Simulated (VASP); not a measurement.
# How long does r²SCAN take for ScIn3?

The system is a crystal of composition ScIn3. A relaxation of cell and atoms at the r²SCAN level (4 atoms, 5×5×5 k mesh) needed 4.2 min in VASP, with 1 MPI rank on an Intel Xeon. Every run below took under five minutes.

Starting cell: 4 atoms, space group Pm-3m, edges of 4.460 Å, angles of 90°, 22.18 Å³ per atom. Relaxations of cell and atoms, computed with VASP 6.6.1. Settings: no spin polarisation.
- LDA (plane waves to 500 eV with PAW (In_d, Sc_sv); 11×11×11 mesh): 4.6 min with 1 MPI rank on an AMD EPYC (Zen 5); relaxed volume 21.24 Å³/atom, no gap
- PBE (plane waves to 520 eV with PAW (In_d, Sc_sv); 8×8×8 mesh): 2.6 min with 1 MPI rank on an Intel Xeon Platinum 8375C (Ice Lake); relaxed volume 23.38 Å³/atom, no gap
- r²SCAN (plane waves to 550 eV with PAW (In_d, Sc_sv); 5×5×5 mesh): 4.2 min with 1 MPI rank on an Intel Xeon; relaxed volume 22.69 Å³/atom, no gap

No ratio to PBE is drawn for r²SCAN, since the runs differ in hardware and settings. The time of r²SCAN includes a first relaxation with PBE, which took 46 s.

Each step of the r²SCAN run was launched with `mpirun -np 1 vasp_std > vasp.out`.

Each time is the wall time of a single run on a shared host, where other jobs can slow it. The results hold for the settings shown, and need not be converged.
